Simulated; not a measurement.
How long does HSE06 take for Ga7AlAs8?

The system is a periodic cell of composition Ga7AlAs8. A run at the HSE06 level (64 atoms, 1×1×1 shifted k mesh) needed 38 s, on one NVIDIA GB200 GPU and 8 threads of an Arm Neoverse V2. Every run below took under a minute.

Cell: 64 atoms, space group P1, edges of 11.323 Å, angles of 90°, 22.68 Å³ per atom. Single point with forces, populations and analysis of states, computed with an electronic-structure code. Settings: plane waves to 420 eV with PAW; a 1×1×1 shifted k mesh; no spin polarisation; symmetry off. HSE06 took 38 s on one NVIDIA GB200 GPU and 8 threads of an Arm Neoverse V2. Result: gap 2.28 eV, largest force 0.071 eV/Å.

Starting cell: 64 atoms, space group P1, edges of 11.323 Å, angles of 90°, 22.69 Å³ per atom. Relaxation of the atoms and part of the cell, run with an electronic-structure code. Further output: populations. Settings: plane waves to 420 eV with PAW; a 1×1×1 shifted k mesh; no spin polarisation; symmetry off. PBEsol took 4.9 s on one NVIDIA GB200 GPU and 8 threads of an Arm Neoverse V2. Result: relaxed volume 22.68 Å³/atom, gap 1.37 eV.

The HSE06 run was launched with:
    dft run in.yaml --threads 8 --pin off --max-ram 118750MiB --runs-dir r --events-out ev --progress --plain --backend cuda --devices 0, --max-vram 170GiB

Each time is the wall time of a single run on a shared host, where other jobs can slow it. Other jobs may have used the GPU too. The times of the program are those of a development build of December 2026. Gaps are read on the k mesh, which can miss the band edges. Results belong to these settings; their convergence is not shown here.
